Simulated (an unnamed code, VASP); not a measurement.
# What PBE and HSE06 cost for ScAs3

The system is a crystal of composition ScAs3. A run at the HSE06 level (4 atoms, 3×3×3 k mesh) took 4.9 min in VASP, with 1 MPI rank on an Intel Xeon.

Cell: 4 atoms, space group Pm-3m, edges of 4.300 Å, angles of 90°, 19.88 Å³ per atom. Single point, computed with VASP 6.6.1. Settings: plane waves to 400 eV with PAW (As, Sc_sv); a 3×3×3 k mesh; no spin polarisation. HSE06 took 4.9 min with 1 MPI rank on an Intel Xeon. Result: no gap, pressure −4.4 GPa.

The time of HSE06 includes a first step with PBE, which took 9.7 s.

Starting cell: 4 atoms, space group Pm-3m, edges of 4.306 Å, angles of 90°, 19.96 Å³ per atom. Relaxation of cell and atoms, run with the unnamed code. Settings: plane waves to 420 eV with PAW; a 12×12×12 k mesh; no spin polarisation; PBE. Result: relaxed volume 19.27 Å³/atom, no gap.

Each step of the HSE06 run was launched with `mpirun -np 1 vasp_std > vasp.out`.

Each time is the wall time of a single run on a shared host, where other jobs can slow it. The unnamed code was a development build of December 2026. The 3×3×3 mesh is coarse, and a denser one would cost more. The results hold for the settings shown, and need not be converged.
